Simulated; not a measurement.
Si3H3: results and run times by method

Si3H3 has 6 atoms, and is taken here with a charge of −1 and with spin multiplicity 3, which need not be its ground state. A run at the r²SCAN-D4/def2-SVPD level (96 basis functions) needed 11 s, on 1 thread of an AMD EPYC (Zen 3).

Neighbour distances: Si–Si 2.20 Å, Si–H 1.57 Å. No bond of normal length joins Si3H2 and H, which come within 1.96 Å. Single points, run with an electronic-structure code. Settings: unrestricted. Hardware for each run: 1 thread of an AMD EPYC (Zen 3).

Method     Basis                     Energy (hartree)  Wall time  Notes
r²SCAN-D4  def2-SVPD (96 functions)  −869.82833        11 s       no search from other starts
HF         STO-3G (30 functions)     −858.12909        3.3 s

No ratio is drawn from the two times, since the runs differ in settings. ⟨S²⟩ of the unrestricted determinant reaches 2.77, against 2.00 for a pure spin state.

The r²SCAN-D4/def2-SVPD run was launched with:
    dft run input.yaml --threads 1 --pin off --max-ram 2610MiB --events-out events.jsonl --progress --plain --runs-dir runs

Each time is the wall time of a single run on a shared host, where other jobs can slow it. The times of the program are those of a development build of December 2026. Unless noted, its times include a search for a lower state from other starts. Results belong to these settings; their convergence is not shown here.
